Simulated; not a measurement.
# Sn2NH7: results and run times by method

Sn2NH7 has 10 atoms, and is taken here as neutral and with spin multiplicity 1. A run at the r²SCAN-D4/def2-SVP level (101 basis functions) took 1.7 s, on 2 threads of an Arm Neoverse V2.

Neighbour distances: Sn–N 2.38 Å, Sn–H 1.83 to 2.02 Å, N–H 1.01 to 1.02 Å. No bond of normal length joins SnNH5 and SnH2, which come within 1.89 Å. Single points, computed with an electronic-structure code. Hardware for each run: 2 threads of an Arm Neoverse V2.
- r²SCAN-D4 (def2-SVP, 101 functions; no search from other starts; core potential): 1.7 s; energy −487.60195 hartree
- HF (STO-3G, 66 functions): 0.72 s; energy −11984.25505 hartree

No cost ratio is given, since the runs differ in settings.

The r²SCAN-D4/def2-SVP run was launched with `dft run input.yaml --threads 2 --pin off --max-ram 4350MiB --events-out events.jsonl --progress --plain --runs-dir runs`.

Times are wall-clock times, each measured once on a shared host, where other jobs can slow it. The times of the program are those of a development build of December 2026. Unless noted, its times include a search for a lower state from other starts. The results hold for the settings shown, and need not be converged.
